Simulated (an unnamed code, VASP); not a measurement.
How long does r²SCAN take for Nb12?

The system is a slab of composition Nb12. A run at the r²SCAN level (12 atoms, 6×6×1 k mesh) finished in 2.7 h in VASP, with 1 MPI rank on an AMD EPYC (Zen 5).

Cell: 12 atoms, edges of 5.735, 5.735 and 22.536 Å, angles of 90°, 90° and 109.5°. Single point with forces, run with the unnamed code. Settings: plane waves to 420 eV with PAW; a 5×5×1 k mesh; no spin polarisation; PBE. Result: no gap.

Another structure of this composition: 12 atoms, edges of 2.868, 2.960 and 41.142 Å, angles of 90°, 90° and 106°. Single point with forces and stress, run with VASP 6.6.1. Settings: plane waves to 520 eV with PAW (Nb_sv); a 6×6×1 k mesh; no spin polarisation. r²SCAN took 2.7 h with 1 MPI rank on an AMD EPYC (Zen 5). Result: no gap, largest force 3.863 eV/Å.

The forces show that the atoms are well away from equilibrium. The time of r²SCAN includes a first step with PBE, which took 27 min.

Each step of the r²SCAN run was launched with:
    mpirun -np 1 vasp_std > vasp.out

Times are wall-clock times, each measured once on a host shared with other jobs, which makes it rough. The results hold for the settings shown, and need not be converged.
